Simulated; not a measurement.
# The cost of calculations on C2H9AlSe

C2H9AlSe (SMILES [CH3][AlH-]([CH3])[SeH2+]) has 13 atoms, and is taken here as neutral and with spin multiplicity 3, which need not be its ground state. A run at the PBE0/def2-TZVPD level (255 basis functions) took 64 s, on 2 threads of an Arm Neoverse V1. Every run below took under five minutes.

Neighbour distances include: Al–Se 2.72 Å, Al–C 1.97 Å, Se–H 1.47 Å, Al–H 1.61 Å. Single point, run with an electronic-structure code. Settings: def2-TZVPD (255 functions); unrestricted. PBE0 took 64 s on 2 threads of an Arm Neoverse V1. Result: energy −2724.95117 hartree.

Another geometry was used too. Neighbour distances include: Al–Se 2.73 Å, Al–C 1.99 to 2.00 Å, Se–H 1.44 to 1.46 Å, Al–H 1.58 Å. Single point, computed with an electronic-structure code. Settings: def2-SVP (123 functions); unrestricted; no search from other starts. r²SCAN-D4 took 9.0 s on 2 threads of an Arm Neoverse V1. Result: energy −2724.90211 hartree.

The PBE0/def2-TZVPD run was launched with `dft run input.yaml --threads 2 --pin off --max-ram 5220MiB --events-out events.jsonl --progress --plain --runs-dir runs`.

Each time is the wall time of a single run on a shared host, where other jobs can slow it. The program was a development build of December 2026, and later builds may differ in speed. Unless noted, its times include a search for a lower state from other starts. The results hold for the settings shown, and need not be converged.
